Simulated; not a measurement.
GaH2SO2F: results and run times by method

GaH2SO2F (SMILES O[S][Ga]([OH])[F]) has 7 atoms, and is taken here as neutral and with spin multiplicity 3, which need not be its ground state. A run at the PBE0/def2-TZVPD level (238 basis functions) finished in 1.8 min, on 1 thread of an Intel Xeon at 2.5 GHz (Skylake/Cascade Lake). Every run below took under five minutes.

Neighbour distances include: Ga–S 2.22 Å, Ga–F 1.76 Å, Ga–O 1.79 Å, S–O 1.71 Å. Single point, computed with an electronic-structure code. Settings: def2-TZVPD (238 functions); unrestricted. PBE0 took 1.8 min on 1 thread of an Intel Xeon at 2.5 GHz (Skylake/Cascade Lake). Result: energy −2573.97542 hartree.

Another geometry was used too. Neighbour distances include: Ga–S 2.25 Å, Ga–F 1.78 Å, Ga–O 1.75 Å, S–O 1.66 Å. Single point, computed with an electronic-structure code. Settings: def2-SVP (102 functions); unrestricted; no search from other starts. r²SCAN-D4 took 11 s on 1 thread of an Intel Xeon at 2.5 GHz (Skylake/Cascade Lake). Result: energy −2573.74975 hartree.

The PBE0/def2-TZVPD run was launched with:
    dft run input.yaml --threads 1 --pin off --max-ram 2610MiB --events-out events.jsonl --progress --plain --runs-dir runs

Each time is the wall time of a single run on a shared host, where other jobs can slow it. The times of the program are those of a development build of December 2026. Unless noted, its times include a search for a lower state from other starts. The results hold for the settings shown, and need not be converged.
